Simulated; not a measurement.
# How long does PBE0 take for CH4F3InO?

CH4F3InO has 10 atoms, and is taken here with a charge of +1 and with spin multiplicity 2. A run at the PBE0/def2-SVPD level (176 basis functions) took 60 s, on 2 threads of an Intel Xeon Platinum 8259CL (Cascade Lake).

Neighbour distances include: In–F 1.94 to 1.97 Å, In–O 2.25 Å, C–O 1.43 Å, O–H 0.97 Å. Single point, run with an electronic-structure code. Settings: def2-SVPD (176 functions); unrestricted; core potential. PBE0 took 60 s on 2 threads of an Intel Xeon Platinum 8259CL (Cascade Lake). Result: energy −604.33536 hartree.

Another geometry was used too. Neighbour distances include: In–F 1.78 to 2.30 Å, In–O 2.36 Å, C–O 1.40 Å, O–H 0.90 Å. The geometry need not be a minimum. Single point with forces, computed with an electronic-structure code. Settings: x2c-TZVPPall (271 functions); unrestricted. LDA took 58 s on 4 threads of an Arm Neoverse V1. Result: energy −6287.73538 hartree.

The PBE0/def2-SVPD run was launched with `dft run input.yaml --threads 2 --pin off --max-ram 5220MiB --events-out events.jsonl --progress --plain --runs-dir runs`.

Each time is the wall time of a single run on a shared host, where other jobs can slow it. The times of the program are those of a development build of December 2026. Unless noted, its times include a search for a lower state from other starts. The results hold for the settings shown, and need not be converged.
